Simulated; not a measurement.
# The cost of calculations on CNa

CNa has 2 atoms, and is taken here with a charge of +1 and with spin multiplicity 1. A run at the full CI/aug-cc-pVDZ level (50 basis functions) needed 3.1 s, on 1 thread of an Arm Neoverse V1. Every run below took under a minute.

Neighbour distances: Na–C 2.28 Å. Single points, run with an electronic-structure code. Hardware for each run: 1 thread of an Arm Neoverse V1.

| Method | Basis | Energy (hartree) | Correlation energy (hartree) | HOMO–LUMO gap (eV) | Wall time | Notes |
| --- | --- | --- | --- | --- | --- | --- |
| PBE | aug-cc-pVDZ (50 functions) | −199.74524 | – | – | 13 s | unrestricted |
| r²SCAN | aug-cc-pVDZ (50 functions) | −199.86702 | – | – | 37 s | unrestricted; also forces |
| HF | aug-cc-pVDZ (50 functions) | −199.28187 | – | 10.97 | 0.48 s | also forces |
| B3LYP | aug-cc-pVDZ (50 functions) | −199.93690 | – | – | 6.0 s | unrestricted |
| PBE0 | aug-cc-pVDZ (50 functions) | −199.72642 | – | – | 1.2 s |  |
| ωB97M-V | aug-cc-pVDZ (50 functions) | −199.88977 | – | – | 26 s | unrestricted; also forces |
| B2PLYP | aug-cc-pVDZ (50 functions) | −199.77167 | – | – | 7.0 s | 6 frozen orbitals; unrestricted |
| RPA@PBE | aug-cc-pVDZ (50 functions) | −199.47081 | −0.14104 | – | 20 s | 6 frozen orbitals; unrestricted |
| CCSD(T) | aug-cc-pVDZ (50 functions) | −199.38631 | −0.10444 | – | 1.5 s | 6 frozen orbitals; also forces |
| CCSD(T) | def2-QZVPP (115 functions) | −199.42055 | −0.12606 | – | 4.7 s | 6 frozen orbitals |
| BCCD(T) | aug-cc-pVDZ (50 functions) | −199.38632 | −0.10445 | – | 1.1 s | 6 frozen orbitals |
| CCSDT(Q) | aug-cc-pVDZ (50 functions) | −199.38785 | −0.10598 | – | 3.0 s | 6 frozen orbitals |
| full CI | aug-cc-pVDZ (50 functions) | −199.38877 | – | – | 3.1 s | 6 frozen orbitals |

On like hardware and at like settings, BCCD(T)/aug-cc-pVDZ took about as long as PBE0/aug-cc-pVDZ, CCSDT(Q)/aug-cc-pVDZ about 2.6 times as long and full CI/aug-cc-pVDZ about 2.6 times as long. No ratio to PBE0/aug-cc-pVDZ is drawn for the other higher levels, since the runs differ in settings. ⟨S²⟩ of the unrestricted determinant reaches 1.00, against 0.00 for a pure spin state. CCSDT(Q)/aug-cc-pVDZ lies 1.54 millihartree below CCSD(T)/aug-cc-pVDZ.

The full CI/aug-cc-pVDZ run was launched with `dft run in.yaml --threads 1 --pin off --events-out ev --progress --plain --max-ram 2393MiB`.

Each time is the wall time of a single run on a shared host, where other jobs can slow it. The times of the program are those of a development build of December 2026. Unless noted, its times include a search for a lower state from other starts. The results hold for the settings shown, and need not be converged.
